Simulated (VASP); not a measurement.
# How long does r²SCAN take for Lu3Cd?

The system is a crystal of composition Lu3Cd. A relaxation of cell and atoms at the r²SCAN level (4 atoms, 4×4×4 k mesh) finished in 22 min in VASP, with 1 MPI rank on an Intel Xeon.

Starting cell: 4 atoms, space group Pm-3m, edges of 4.760 Å, angles of 90°, 26.96 Å³ per atom. Relaxations of cell and atoms, run with VASP 6.6.1. Settings: no spin polarisation.

| Method | Basis | k mesh | Relaxed volume (Å³/atom) | Gap (eV) | Wall time | Hardware |
| --- | --- | --- | --- | --- | --- | --- |
| LDA | PAW (Cd, Lu), 600 eV | 5×5×5 | 24.02 | none | 2.3 min | 1 MPI rank, Intel Xeon Platinum 8481C (Sapphire Rapids) |
| PBEsol | PAW (Cd, Lu), 600 eV | 5×5×5 | 25.18 | none | 6.6 min | 1 MPI rank, AMD EPYC (Zen 3) |
| r²SCAN | PAW (Cd, Lu), 660 eV | 4×4×4 | 26.19 | none | 22 min | 1 MPI rank, Intel Xeon |

No ratio to LDA is drawn for r²SCAN, since the runs differ in hardware and settings. The time of r²SCAN includes a first relaxation with PBE, which took 9.3 min.

Each step of the r²SCAN run was launched with `mpirun -np 1 vasp_std > vasp.out`.

Each time is the wall time of a single run on a host shared with other jobs, which makes it rough. The results hold for the settings shown, and need not be converged.
